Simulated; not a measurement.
# Timings for In18Al14N32: PBEsol and HSE06

The system is an interface cell of composition In18Al14N32. A run at the HSE06 level (64 atoms, 3×4×1 k mesh) needed 2.3 min, on one NVIDIA H100 GPU and 4 threads of an AMD EPYC 7R13 (Zen 3).

Cell: 64 atoms, edges of 5.661, 3.537 and 45.148 Å, angles of 90°. Single point with forces, populations, fields on a grid and analysis of states, run with an electronic-structure code. Settings: plane waves to 420 eV with PAW; a 3×4×1 k mesh; no spin polarisation. HSE06 took 2.3 min on one NVIDIA H100 GPU and 4 threads of an AMD EPYC 7R13 (Zen 3). Result: gap 1.06 eV, largest force 0.188 eV/Å.

Another structure of this composition, at the start: 64 atoms, edges of 5.661, 3.537 and 44.520 Å, angles of 90°. Relaxation of the atoms and part of the cell, computed with an electronic-structure code. Further output: populations. Settings: plane waves to 420 eV with PAW; a 4×6×1 k mesh; no spin polarisation. PBEsol took 1.7 min on one NVIDIA H100 GPU and 4 threads of an AMD EPYC 7R13 (Zen 3). Result: gap 0.22 eV.

The HSE06 run was launched with `dft run in.yaml --threads 4 --pin off --max-ram 42750MiB --runs-dir r --events-out ev --progress --plain --backend cuda --devices 0, --max-vram 37GiB`.

Times are wall-clock times, each measured once on a host shared with other jobs, which makes it rough. Other jobs may have used the GPU too. The times of the program are those of a development build of December 2026. Gaps lie between the cell's highest filled and lowest empty level on the k mesh. Results belong to these settings; their convergence is not shown here.
